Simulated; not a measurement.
# What LDA and CCSD(T) cost for C3H9NSi

C3H9NSi (SMILES C=NC[SiH2]C) has 14 atoms, and is taken here as neutral and with spin multiplicity 1. A run at the CCSD(T)/def2-TZVPP level (292 basis functions) needed 2.7 min, on 4 threads of a virtual AMD Turin.

Neighbour distances: Si–C 1.87 to 1.90 Å, C–N 1.26 to 1.44 Å, Si–H 1.49 Å, C–H 1.09 to 1.10 Å. Single points, computed with an electronic-structure code. Each one ran with 4 threads of a virtual AMD Turin.

| Method | Basis | Energy (hartree) | Correlation energy (hartree) | HOMO–LUMO gap (eV) | Dipole (D) | Wall time | Notes |
| --- | --- | --- | --- | --- | --- | --- | --- |
| LDA | def2-TZVPP (292 functions) | −461.28106 | – | 4.25 | – | 1.5 s |  |
| revPBE-D4 | def2-TZVPP (292 functions) | −463.95306 | – | 4.46 | – | 2.1 s |  |
| B97M-V | def2-TZVPP (292 functions) | −463.95487 | – | 5.22 | – | 7.0 s |  |
| r²SCAN-D4 | def2-TZVPP (292 functions) | −463.90257 | – | 4.95 | 0.59 | 3.9 s | also forces |
| HSE06-D4 | def2-TZVPP (292 functions) | −463.68844 | – | 6.19 | – | 3.4 s |  |
| PBE0-D4 | def2-TZVPP (292 functions) | −463.70613 | – | 6.98 | – | 3.4 s |  |
| r²SCANh-D4 | def2-TZVPP (292 functions) | −463.89324 | – | 5.90 | – | 4.7 s |  |
| PBE-QIDH | def2-TZVPP (292 functions) | −463.58690 | – | – | – | 6.0 s | 9 frozen orbitals |
| MP2 | def2-QZVPP (568 functions) | −463.19796 | −0.89763 | – | – | 33 s | 9 frozen orbitals |
| RPA@PBE | def2-TZVPP (292 functions) | −463.66067 | −1.43414 | – | – | 5.5 s | 9 frozen orbitals |
| CCSD(T) | def2-TZVPP (292 functions) | −463.21715 | −0.93398 | – | – | 2.7 min | 9 frozen orbitals |

With matching settings and hardware, PBE-QIDH/def2-TZVPP took about 4.1 times as long as LDA/def2-TZVPP, RPA@PBE/def2-TZVPP about 3.8 times and CCSD(T)/def2-TZVPP about 110 times. No ratio to LDA/def2-TZVPP is drawn for r²SCAN-D4/def2-TZVPP or MP2/def2-QZVPP, since the runs differ in settings.

Times are wall-clock times, each measured once on a host shared with other jobs, which makes it rough. The times of the program are those of a development build of December 2026. Unless noted, its times include a search for a lower state from other starts. Results belong to these settings; their convergence is not shown here.
